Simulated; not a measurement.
# C4H6As2O4W: results and run times by method

C4H6As2O4W has 17 atoms, and is taken here as neutral and with spin multiplicity 1. A run at the RPA@PBE/def2-SVP level (238 basis functions) needed 18 s, on 4 threads of an Arm Neoverse V1, building on an earlier run. Every run below took under a minute.

Neighbour distances: W–As 2.61 Å, W–C 2.00 to 2.05 Å, C–O 1.15 Å, As–H 1.51 to 1.52 Å. Single points, computed with an electronic-structure code. Settings: no search from other starts; core potential. Hardware for each run: 4 threads of an Arm Neoverse V1.

| Method | Basis | Energy (hartree) | Correlation energy (hartree) | HOMO–LUMO gap (eV) | Dipole (D) | Wall time | Notes |
| --- | --- | --- | --- | --- | --- | --- | --- |
| PBE-D4 | def2-SVP (238 functions) | −4993.90005 | – | 3.03 | – | 5.5 s | started from an earlier run |
| r²SCAN-D4 | def2-TZVP (420 functions) | −4995.89518 | – | 3.27 | 5.84 | 23 s | started from an earlier run; also forces |
| HSE06 | def2-SVP (238 functions) | −4993.90770 | – | – | 5.74 | 14 s | also forces |
| PBE0-D4 | def2-SVP (238 functions) | −4993.94747 | – | 4.70 | – | 9.5 s | started from an earlier run |
| MP2 | def2-SVP (238 functions) | −4990.48493 | −2.15130 | – | – | 12 s | 26 frozen orbitals; started from an earlier run |
| RPA@PBE | def2-SVP (238 functions) | −4991.26489 | −3.07937 | – | – | 18 s | 26 frozen orbitals; started from an earlier run |

No ratio to PBE-D4/def2-SVP is drawn for the higher levels, because of different settings or a start from an earlier run.

The RPA@PBE/def2-SVP run was launched with `dft run in.yaml --threads 4 --pin off --events-out ev --progress --plain --max-ram 6963MiB`.

Times are wall-clock times, each measured once on a shared host, where other jobs can slow it. The times of the program are those of a development build of December 2026. The results hold for the settings shown, and need not be converged.
